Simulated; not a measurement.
# What PBE and HSE06 cost for V2Se4

The system is a slab of composition V2Se4. A run at the HSE06 level (6 atoms, 9×9×1 k mesh) needed 11 min, on 8 threads of an Intel Xeon at 2.7 GHz.

Cell: 6 atoms, edges of 3.295, 3.295 and 38.301 Å, angles of 90°, 90° and 120°. Single points with bands on a path and populations, run with an electronic-structure code. Settings: spin-polarised. Each run used 8 threads of an Intel Xeon at 2.7 GHz.

| Method | Basis | k mesh | Gap (eV) | Largest force (eV/Å) | Net moment (μB) | Wall time | Notes |
| --- | --- | --- | --- | --- | --- | --- | --- |
| PBE | PAW, 420 eV | 12×12×1 | none | 0.128 | 1.01 | 61 s | also forces and stress |
| r²SCAN | PAW, 500 eV | 12×12×1 | none | 0.221 | 1.90 | 38 s | also forces and stress |
| HSE06 | PAW, 420 eV | 9×9×1 | none | – | 2.40 | 11 min |  |

No ratio to PBE is drawn for r²SCAN or HSE06, since the runs differ in settings.

The starting cell is the same as above. Relaxations of the atoms and part of the cell, computed with an electronic-structure code. Further output: populations. Settings: a 12×12×1 k mesh; spin-polarised. Each one ran with 8 threads of an Intel Xeon at 2.7 GHz.

| Method | Basis | Gap (eV) | Net moment (μB) | Wall time |
| --- | --- | --- | --- | --- |
| PBE | PAW, 420 eV | none | 1.44 | 2.0 min |
| r²SCAN-D3(BJ) | PAW, 500 eV | none | 2.16 | 4.4 min |

No ratio is drawn from the two times, since the runs differ in settings.

The HSE06 run was launched with `dft run input.yaml --threads 8 --pin off --max-ram 18432MiB --backend cpu --events-out ev --progress --plain --runs-dir out`.

Times are wall-clock times, each measured once on a shared host, where other jobs can slow it. The program was a development build of December 2026, and later builds may differ in speed. With spin, its times can include a search for a lower state. Results belong to these settings; their convergence is not shown here.
